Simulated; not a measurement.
B9H8F at 9 levels of theory: results, times and hardware

B9H8F has 18 atoms, and is taken here with a charge of −2 and with spin multiplicity 1. A run at the RPA@PBE/def2-SVPD level (267 basis functions) finished in 19 s, on 4 threads of an Arm Neoverse V1, building on an earlier run. Every run below took under a minute.

Neighbour distances: B–F 1.42 Å, B–B 1.71 to 2.00 Å, B–H 1.22 Å. Single points, computed with an electronic-structure code. Settings: no search from other starts. Each one ran with 4 threads of an Arm Neoverse V1.

Method      Basis                       Energy (hartree)  Correlation energy (hartree)  HOMO–LUMO gap (eV)  Wall time  Notes
PBE-D4      def2-TZVPD (445 functions)  −328.12059        –                             1.95                15 s       started from an earlier run; also forces
B97M-V      def2-TZVPD (445 functions)  −328.66795        –                             2.17                44 s       started from an earlier run
r²SCAN-D4   def2-TZVPD (445 functions)  −328.38186        –                             2.58                21 s       started from an earlier run
HF          STO-3G (58 functions)       −321.85648        –                             12.86               0.40 s
BHLYP-D4    def2-TZVPD (445 functions)  −328.38840        –                             4.28                23 s       started from an earlier run
PBE0-D4     def2-TZVPD (445 functions)  −328.18037        –                             3.24                24 s       started from an earlier run
r²SCANh-D4  def2-TZVPD (445 functions)  −328.37469        –                             3.01                30 s       started from an earlier run
MP2         def2-SVPD (267 functions)   −327.13847        −1.13526                      –                   10 s       10 frozen orbitals; started from an earlier run
RPA@PBE     def2-SVPD (267 functions)   −327.74459        −1.80517                      –                   19 s       10 frozen orbitals; started from an earlier run

No ratio to PBE-D4/def2-TZVPD is drawn for the higher levels, since the runs differ in settings. The highest filled level lies above zero in at least one run, where the extra charge is then held only by the finite basis.

The RPA@PBE/def2-SVPD run was launched with:
    dft run in.yaml --threads 4 --pin off --events-out ev --progress --plain --max-ram 4787MiB

Times are wall-clock times, each measured once on a host shared with other jobs, which makes it rough. The program was a development build of December 2026, and later builds may differ in speed. Results belong to these settings; their convergence is not shown here.
